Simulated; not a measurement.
How long does CCSD(T) take for ZrNH3OF2?

ZrNH3OF2 has 8 atoms, and is taken here as neutral and with spin multiplicity 1. A run at the CCSD(T)/def2-SVP level (102 basis functions) finished in 36 s, on 2 threads of an AMD EPYC (Zen 3).

Neighbour distances include: Zr–F 1.92 Å, Zr–O 2.03 Å, Zr–N 2.27 Å, N–O 1.42 Å. Single points, computed with an electronic-structure code. Settings: core potential. Hardware for each run: 2 threads of an AMD EPYC (Zen 3).

Method   Basis                       Energy (hartree)  Correlation energy (hartree)  HOMO–LUMO gap (eV)  Dipole (D)  Wall time  Notes
PBE0     def2-TZVPD (224 functions)  −378.49172        –                             6.51                4.06        20 s       also forces
MP2      def2-TZVPP (222 functions)  −378.09300        −1.30925                      –                   –           11 s       4 frozen orbitals
CCSD(T)  def2-SVP (102 functions)    −377.38302        −1.02879                      –                   –           36 s       4 frozen orbitals

No ratio to PBE0/def2-TZVPD is drawn for MP2/def2-TZVPP or CCSD(T)/def2-SVP, since the runs differ in settings.

Another geometry was used too. Neighbour distances include: Zr–F 1.88 to 1.89 Å, Zr–O 1.88 Å, Zr–N 2.68 Å, N–O 1.43 Å. Single point, computed with an electronic-structure code. Settings: def2-SVP (102 functions); no search from other starts; core potential. r²SCAN-D4 took 4.5 s on 2 threads of an AMD EPYC (Zen 3). Result: energy −378.26279 hartree.

The CCSD(T)/def2-SVP run was launched with:
    dft run input.yaml --threads 2 --pin off --max-ram 4350MiB --events-out events.jsonl --progress --plain --runs-dir runs

Each time is the wall time of a single run on a shared host, where other jobs can slow it. The times of the program are those of a development build of December 2026. Unless noted, its times include a search for a lower state from other starts. The results hold for the settings shown, and need not be converged.
